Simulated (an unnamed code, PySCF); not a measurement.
# What r²SCAN and CCSD(T) cost for C3H11BNP

C3H11BNP (SMILES CCNB(C)P) has 17 atoms, and is taken here as neutral and with spin multiplicity 1. A run at the CCSD(T)/def2-SVP level (143 basis functions) took 24 s in the unnamed code, on 4 threads of an Arm Neoverse V1.

Neighbour distances include: B–P 1.96 Å, C–N 1.46 Å, C–C 1.53 Å, B–N 1.41 Å. Single points, computed with the unnamed code. Each one ran with 4 threads of an Arm Neoverse V1.

| Method | Basis | Energy (hartree) | Correlation energy (hartree) | Wall time | Notes |
| --- | --- | --- | --- | --- | --- |
| MP2 | def2-TZVPP (351 functions) | −541.01628 | −1.00283 | 8.4 s | 10 frozen orbitals |
| CCSD(T) | def2-SVP (143 functions) | −540.60381 | −0.92331 | 24 s | 10 frozen orbitals |

No ratio is drawn from the two times, since the runs differ in settings.

Another geometry was used too. Neighbour distances include: B–P 1.93 Å, C–N 1.45 Å, C–C 1.53 Å, B–N 1.38 Å. NMR calculation with field gradients and fields on a grid, computed with PySCF 2.14.0 (with in-house routines). Settings: pcSseg-1 (164 functions); density fitting; PBE0. Result: mean C shielding 160.9 ppm, mean H shielding 30.05 ppm, HOMO–LUMO gap 7.29 eV.

Neighbour distances include: B–P 1.93 Å, C–N 1.45 Å, C–C 1.53 Å, B–N 1.38 Å. Single point, run with the unnamed code. Settings: def2-SVP (143 functions); no search from other starts. r²SCAN-D4 took 1.9 s on 4 threads of an Arm Neoverse V1. Result: energy −541.54121 hartree.

The CCSD(T)/def2-SVP run was launched with `dft run input.yaml --threads 4 --pin off --max-ram 7830MiB --events-out events.jsonl --progress --plain --runs-dir runs`.

Each time is the wall time of a single run on a host shared with other jobs, which makes it rough. The unnamed code was a development build of December 2026, and later builds may differ in speed. Unless noted, its times include a search for a lower state from other starts. The results hold for the settings shown, and need not be converged.
